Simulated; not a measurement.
# CH3BClSn at 2 levels of theory: results, times and hardware

CH3BClSn has 7 atoms, and is taken here with a charge of +1 and with spin multiplicity 1. A run at the r²SCAN-D4/def2-SVP level (87 basis functions) took 3.6 s, on 1 thread of an Intel Xeon at 2.5 GHz (Skylake/Cascade Lake).

Neighbour distances: Sn–Cl 2.31 Å, B–C 1.40 Å, C–H 1.09 Å, B–H 1.15 Å. No bond of normal length joins CH3B and SnCl, which come within 2.76 Å. Single points, computed with an electronic-structure code. Hardware for each run: 1 thread of an Intel Xeon at 2.5 GHz (Skylake/Cascade Lake).
- r²SCAN-D4 (def2-SVP, 87 functions; no search from other starts; core potential): 3.6 s; energy −738.80172 hartree
- HF (STO-3G, 49 functions): 1.8 s; energy −6481.19587 hartree

No ratio is drawn from the two times, since the runs differ in settings.

The r²SCAN-D4/def2-SVP run was launched with `dft run input.yaml --threads 1 --pin off --max-ram 2610MiB --events-out events.jsonl --progress --plain --runs-dir runs`.

Each time is the wall time of a single run on a shared host, where other jobs can slow it. The program was a development build of December 2026, and later builds may differ in speed. Unless noted, its times include a search for a lower state from other starts. The results hold for the settings shown, and need not be converged.
